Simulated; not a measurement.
# What PBE and CCSD(T) cost for MgAlH

MgAlH has 3 atoms, and is taken here with a charge of +1 and with spin multiplicity 2. A run at the CCSD(T)/def2-QZVPP level (163 basis functions) finished in 65 s, on 4 threads of an Arm Neoverse V2. Every run below took under five minutes.

Neighbour distances: Mg–Al 2.89 Å, Al–H 1.70 Å. Single points, run with an electronic-structure code. Settings: def2-QZVPP (163 functions); unrestricted.

| Method | Energy (hartree) | Correlation energy (hartree) | Wall time | Hardware | Notes |
| --- | --- | --- | --- | --- | --- |
| BLYP | −442.82695 | – | 16 s | 1 thread, Arm Neoverse V2 |  |
| PBE | −442.54801 | – | 14 s | 1 thread, Arm Neoverse V2 |  |
| B97M-V | −442.70752 | – | 21 s | 1 thread, Arm Neoverse V2 |  |
| r²SCAN | −442.74909 | – | 19 s | 1 thread, Arm Neoverse V2 |  |
| HF | −441.85115 | – | 13 s | 1 thread, Arm Neoverse V2 |  |
| B3LYP | −442.85228 | – | 15 s | 1 thread, Arm Neoverse V2 |  |
| PBE0 | −442.58581 | – | 8.0 s | 1 thread, Arm Neoverse V2 |  |
| ωB97M-V | −442.77259 | – | 40 s | 1 thread, Arm Neoverse V2 |  |
| B2PLYP | −442.57452 | – | 12 s | 1 thread, Arm Neoverse V2 | 10 frozen orbitals |
| CCSD(T) | −441.94059 | −0.08942 | 65 s | 4 threads, Arm Neoverse V2 | 10 frozen orbitals |

No ratio to PBE is drawn for the higher levels, because of different hardware or searches for a lower state. ⟨S²⟩ of the unrestricted determinant reaches 1.12, against 0.75 for a pure spin state. The T1 diagnostic reaches 0.092, so coupled cluster is less dependable here than usual.

The CCSD(T) run was launched with `dft run in.yaml --threads 4 --pin off --events-out ev --progress --plain --max-ram 9574MiB`.

Times are wall-clock times, each measured once on a host shared with other jobs, which makes it rough. The program was a development build of December 2026, and later builds may differ in speed. Unless noted, its times include a search for a lower state from other starts. The results hold for the settings shown, and need not be converged.
